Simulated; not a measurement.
# The cost of calculations on Li64GeO31

The system is a supercell of composition Li64GeO31 with a charge of −2 per cell. A run at the HSE06 level (96 atoms, 1×1×1 shifted k mesh) needed 12 s, on one NVIDIA GB200 GPU and 8 threads of an Arm Neoverse V2. Every run below took under a minute.

Cell: 96 atoms, edges of 9.160 Å, angles of 90°, 8.01 Å³ per atom. Single points with forces, populations and analysis of states, computed with an electronic-structure code. Settings: a 1×1×1 shifted k mesh; no spin polarisation; symmetry off. Each run used one NVIDIA GB200 GPU and 8 threads of an Arm Neoverse V2.

| Method | Basis | Gap (eV) | Largest force (eV/Å) | Wall time |
| --- | --- | --- | --- | --- |
| r²SCAN | PAW, 500 eV | 2.31 | 0.075 | 3.1 s |
| HSE06 | PAW, 420 eV | 2.82 | 0.086 | 12 s |

No ratio is drawn from the two times, since the runs differ in settings.

The HSE06 run was launched with `dft run in.yaml --threads 8 --pin off --max-ram 118750MiB --runs-dir r --events-out ev --progress --plain --backend cuda --devices 0, --max-vram 170GiB`.

Each time is the wall time of a single run on a shared host, where other jobs can slow it. Other jobs may have used the GPU too. The program was a development build of December 2026, and later builds may differ in speed. Gaps lie between the cell's highest filled and lowest empty level on the k mesh. The results hold for the settings shown, and need not be converged.
